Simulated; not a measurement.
# C6H11ClN2: results and run times by method

C6H11ClN2 has 20 atoms, and is taken here with a charge of +1 and with spin multiplicity 2. A run at the PBE0-D4/def2-TZVP level (351 basis functions) finished in 25 s, on 4 threads of an Intel Xeon 6975P-C (Granite Rapids).

Neighbour distances: C–N 1.35 to 1.45 Å, C–C 1.36 to 1.52 Å, C–H 1.08 to 1.10 Å. No bond of normal length joins C6H11N2 and Cl, which come within 2.46 Å. Single points, computed with an electronic-structure code. Settings: def2-TZVP (351 functions); unrestricted; no search from other starts. Each one ran with 4 threads of an Intel Xeon 6975P-C (Granite Rapids).

| Method | Energy (hartree) | Wall time | Notes |
| --- | --- | --- | --- |
| PBE-D4 | −804.20897 | 6.0 s | started from an earlier run |
| PBE0-D4 | −804.27181 | 25 s |  |
| r²SCAN0-D4 | −804.54663 | 23 s | started from an earlier run |

No ratio to PBE-D4 is drawn for PBE0-D4 or r²SCAN0-D4, because of different settings or a start from an earlier run.

The PBE0-D4 run was launched with `dft run in.yaml --threads 4 --pin off --events-out ev --progress --plain --max-ram 4787MiB`.

Times are wall-clock times, each measured once on a shared host, where other jobs can slow it. The times of the program are those of a development build of December 2026. Results belong to these settings; their convergence is not shown here.
